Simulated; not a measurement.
# The cost of calculations on Co2S

Co2S has 3 atoms, and is taken here as neutral and with spin multiplicity 1. A run at the RPA@PBE/def2-TZVP level (127 basis functions) took 20 s, on 4 threads of an Intel Xeon at 2.5 GHz, building on an earlier run. Every run below took under five minutes.

Neighbour distances: Co–S 1.89 Å. Single points, computed with an electronic-structure code. Settings: def2-TZVP (127 functions); no search from other starts; started from an earlier run. Each run used 4 threads of an Intel Xeon at 2.5 GHz.

| Method | Energy (hartree) | Correlation energy (hartree) | HOMO–LUMO gap (eV) | Wall time | Notes |
| --- | --- | --- | --- | --- | --- |
| PBE-D4 | −3163.09260 | – | 0.02 | 3.7 s |  |
| r²SCAN-D4 | −3163.60661 | – | 0.44 | 46 s |  |
| HF | −3159.98047 | – | 8.35 | 43 s |  |
| BHLYP-D4 | −3163.43255 | – | 4.80 | 25 s |  |
| CAM-B3LYP-D4 | −3163.76024 | – | 5.14 | 32 s |  |
| ωB97M-V | −3163.40308 | – | 6.92 | 2.3 min |  |
| MP2 | −3161.34284 | −1.36237 | – | 3.7 min | 15 frozen orbitals |
| RPA@PBE | −3161.87720 | −2.34586 | – | 20 s | 15 frozen orbitals |

No ratio to PBE-D4 is drawn for the higher levels, because of a start from an earlier run.

The RPA@PBE run was launched with `dft run in.yaml --threads 4 --pin off --events-out ev --progress --plain --max-ram 3916MiB`.

Times are wall-clock times, each measured once on a shared host, where other jobs can slow it. The times of the program are those of a development build of December 2026. The results hold for the settings shown, and need not be converged.
